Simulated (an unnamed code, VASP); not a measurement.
# Zn2SeS: results and run times by method

The system is a crystal of composition Zn2SeS. A run at the G₀W₀@PBEsol level (4 atoms, 4×4×2 k mesh) finished in 4.2 min in VASP, with 4 MPI ranks on an Intel Xeon 6975P-C (Granite Rapids).

Cell: 4 atoms, space group P-4m2, edges of 3.909, 3.909 and 5.522 Å, angles of 90°, 21.10 Å³ per atom. Single points, computed with VASP 6.6.1. Settings: no spin polarisation.

| Method | Basis | k mesh | Gap (eV) | Pressure (GPa) | Largest force (eV/Å) | Wall time | Hardware | Notes |
| --- | --- | --- | --- | --- | --- | --- | --- | --- |
| PBE | PAW (S, Se, Zn), 520 eV | 6×6×4 | 1.62 | 2.4 | 0.019 | 56 s | 1 MPI rank, Intel Xeon Platinum 8259CL (Cascade Lake) | also forces, stress and fields on a grid |
| r²SCAN | PAW (S, Se, Zn), 550 eV | 4×4×2 | 2.17 | 0.1 | 0.008 | 81 s | 1 MPI rank, Intel Xeon (Emerald Rapids) | also forces, stress and fields on a grid |
| PBE0 | PAW (S, Se, Zn), 400 eV | 4×4×2 | 3.47 | 0.9 | 0.019 | 17 min | 1 MPI rank, Intel Xeon | also forces and stress |
| G₀W₀@PBEsol | PAW (S_GW, Se_GW, Zn_GW), 500 eV | 4×4×2 | 2.71 | – | – | 4.2 min | 4 MPI ranks, Intel Xeon 6975P-C (Granite Rapids) | 370 bands; screening to 150 eV; PRECFOCK = Fast |
| evGW₀@PBEsol | PAW (S_GW, Se_GW, Zn_GW), 500 eV | 4×4×2 | 2.96 | – | – | 23 min | 4 MPI ranks, Intel Xeon Platinum 8488C (Sapphire Rapids) | 370 bands; screening to 150 eV; 4 iterations; PRECFOCK = Fast |

No ratio to PBE is drawn for the higher levels, since the runs differ in hardware and settings. The 2.71 eV of G₀W₀@PBEsol is a quasiparticle gap; its starting point has 1.48 eV. The times of r²SCAN and PBE0 include a first step with PBE, which took 18 s and 13 s. Of the 23 min for evGW₀@PBEsol, the GW step itself took 22 min.

The starting cell is the same as above. Relaxations of cell and atoms, run with the unnamed code. Settings: plane waves to 420 eV with PAW; no spin polarisation.

| Method | k mesh | Relaxed volume (Å³/atom) | Gap (eV) | Hardware | Notes |
| --- | --- | --- | --- | --- | --- |
| PBE | 6×6×4 | 21.80 | 1.48 | 2 threads, Intel Xeon Platinum 8488C (Sapphire Rapids) |  |
| PBE0 | 4×4×4 | 21.48 | 3.36 | 1 × NVIDIA H100 + 2 threads, AMD EPYC 7R13 (Zen 3) | also fields on a grid |

Starting cell: 4 atoms, space group P-4m2, edges of 3.951, 3.951 and 5.584 Å, angles of 90°, 21.80 Å³ per atom. Relaxations of cell and atoms, run with the unnamed code. Settings: a 6×6×4 k mesh; no spin polarisation. Each run used 2 threads of an Intel Xeon Platinum 8488C (Sapphire Rapids).

| Method | Basis | Relaxed volume (Å³/atom) | Gap (eV) |
| --- | --- | --- | --- |
| PBEsol | PAW, 420 eV | 20.74 | 1.55 |
| r²SCAN | PAW, 500 eV | 21.10 | 2.17 |

Each step of the G₀W₀@PBEsol run was launched with `mpirun -np 4 vasp_std > vasp.out`.

Times are wall-clock times, each measured once on a host shared with other jobs, which makes it rough. Gaps are read on the k mesh, which can miss the band edges. Results belong to these settings; their convergence is not shown here.
